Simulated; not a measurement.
# What PBE and CCSD(T) cost for C2H5BFN

C2H5BFN has 10 atoms, and is taken here as neutral and with spin multiplicity 1. A run at the CCSD(T)/def2-TZVPP level (225 basis functions) needed 92 s, on 4 threads of an Arm Neoverse V1.

Neighbour distances include: B–F 1.32 Å, C–N 1.42 to 1.49 Å, B–N 1.34 Å, B–C 1.54 Å. The geometry need not be a minimum. Single points, run with an electronic-structure code. Each run used 4 threads of an Arm Neoverse V1.

| Method | Basis | Energy (hartree) | Correlation energy (hartree) | HOMO–LUMO gap (eV) | Wall time | Notes |
| --- | --- | --- | --- | --- | --- | --- |
| LDA | def2-TZVPP (225 functions) | −256.70185 | – | – | 0.90 s |  |
| PBE-D4 | def2-TZVPP (225 functions) | −258.49627 | – | – | 1.4 s |  |
| B97M-V | def2-TZVPP (225 functions) | −258.76709 | – | – | 6.5 s |  |
| r²SCAN-D4 | def2-TZVPP (225 functions) | −258.66130 | – | – | 3.1 s |  |
| B3LYP-D4 | def2-TZVPP (225 functions) | −258.81758 | – | – | 2.1 s |  |
| PBE0-D4 | def2-TZVPP (225 functions) | −258.51373 | – | 8.00 | 2.6 s |  |
| ωB97M-V | def2-TZVPP (225 functions) | −258.70272 | – | – | 6.5 s |  |
| B2PLYP | def2-TZVPP (225 functions) | −258.60428 | – | – | 4.7 s | 5 frozen orbitals |
| MP2 | def2-QZVPP (435 functions) | −258.31334 | −0.95250 | – | 26 s | 5 frozen orbitals |
| RPA@PBE | def2-TZVPP (225 functions) | −258.70724 | −1.40922 | – | 4.9 s | 5 frozen orbitals |
| CCSD(T) | def2-TZVPP (225 functions) | −258.29749 | −0.94857 | – | 92 s | 5 frozen orbitals |

With matching settings and hardware, B2PLYP/def2-TZVPP took about 3.2 times as long as PBE-D4/def2-TZVPP, RPA@PBE/def2-TZVPP about 3.4 times and CCSD(T)/def2-TZVPP about 63 times. No ratio to PBE-D4/def2-TZVPP is drawn for MP2/def2-QZVPP, since the runs differ in settings.

The CCSD(T)/def2-TZVPP run was launched with `dft run in.yaml --threads 4 --pin off --events-out ev --progress --plain --max-ram 9574MiB`.

Times are wall-clock times, each measured once on a shared host, where other jobs can slow it. The times of the program are those of a development build of December 2026. Unless noted, its times include a search for a lower state from other starts. Results belong to these settings; their convergence is not shown here.
